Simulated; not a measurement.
# The cost of calculations on ZnH2O2

The system is a crystal of composition ZnH2O2. A run at the r²SCAN level (20 atoms, 5×3×5 k mesh) finished in 2.6 min, on 1 thread of an Arm Neoverse V1.

Cell: 20 atoms, space group P2_1, edges of 4.799, 8.805 and 5.056 Å, angles of 90°, 90.4° and 90°, 10.68 Å³ per atom. Single points with forces, stress, populations, fields on a grid and field gradients, computed with an electronic-structure code. Settings: a 5×3×5 k mesh; no spin polarisation. Each one ran with 1 thread of an Arm Neoverse V1.

| Method | Basis | Gap (eV) | Pressure (GPa) | Largest force (eV/Å) | Wall time |
| --- | --- | --- | --- | --- | --- |
| PBE | PAW, 420 eV | 2.98 | −0.7 | 0.195 | 75 s |
| r²SCAN | PAW, 500 eV | 3.37 | −4.5 | 0.613 | 2.6 min |

No cost ratio is given, since the runs differ in settings.

The r²SCAN run was launched with `dft run input.yaml --threads 1 --pin off --max-ram 2560MiB --backend cpu --events-out ev --progress --plain --runs-dir out`.

Each time is the wall time of a single run on a shared host, where other jobs can slow it. The program was a development build of December 2026, and later builds may differ in speed. Gaps are read on the k mesh, which can miss the band edges. Results belong to these settings; their convergence is not shown here.
